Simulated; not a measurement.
Timings for GaSiH5S: BLYP, CCSD(T) and more

GaSiH5S (SMILES [SiH3][GaH][SH]) has 8 atoms, and is taken here as neutral and with spin multiplicity 1. A run at the CCSD(T)/def2-TZVPP level (202 basis functions) needed 56 s, on 2 threads of an Intel Xeon Platinum 8259CL (Cascade Lake). Every run below took under a minute.

Neighbour distances include: Ga–S 2.20 Å, Ga–Si 2.40 Å, Ga–H 1.57 Å, S–H 1.34 Å. Single points, computed with an electronic-structure code. Hardware for each run: 2 threads of an Intel Xeon Platinum 8259CL (Cascade Lake).

Method        Basis                       Energy (hartree)  Correlation energy (hartree)  HOMO–LUMO gap (eV)  Dipole (D)  Wall time  Notes
BLYP-D4       def2-TZVPP (202 functions)  −2615.66285       –                             3.93                –           2.4 s
revPBE-D4     def2-TZVPP (202 functions)  −2615.33834       –                             4.05                –           2.5 s
B97M-V        def2-TZVPP (202 functions)  −2615.05324       –                             4.37                –           9.5 s
r²SCAN-D4     def2-TZVPP (202 functions)  −2615.53019       –                             4.44                1.20        5.5 s      also forces
CAM-B3LYP-D4  def2-TZVPP (202 functions)  −2615.73127       –                             8.10                –           4.8 s
HSE06-D4      def2-TZVPP (202 functions)  −2615.06701       –                             5.12                –           4.5 s
PBE0-D4       def2-TZVPP (202 functions)  −2615.08246       –                             5.88                –           4.0 s
B2PLYP        def2-TZVPP (202 functions)  −2614.97510       –                             –                   –           6.5 s      19 frozen orbitals
MP2           def2-QZVPP (379 functions)  −2613.54840       −0.80923                      –                   –           25 s       19 frozen orbitals
RPA@PBE       def2-TZVPP (202 functions)  −2613.55794       −0.94086                      –                   –           6.0 s      19 frozen orbitals
CCSD(T)       def2-TZVPP (202 functions)  −2613.28251       −0.60377                      –                   –           56 s       19 frozen orbitals

With matching settings and hardware, B2PLYP/def2-TZVPP took about 2.7 times as long as BLYP-D4/def2-TZVPP, RPA@PBE/def2-TZVPP about 2.5 times and CCSD(T)/def2-TZVPP about 23 times. No ratio to BLYP-D4/def2-TZVPP is drawn for r²SCAN-D4/def2-TZVPP or MP2/def2-QZVPP, since the runs differ in settings.

The CCSD(T)/def2-TZVPP run was launched with:
    dft run in.yaml --threads 2 --pin off --events-out ev --progress --plain --max-ram 4352MiB

Times are wall-clock times, each measured once on a host shared with other jobs, which makes it rough. The times of the program are those of a development build of December 2026. Unless noted, its times include a search for a lower state from other starts. The results hold for the settings shown, and need not be converged.
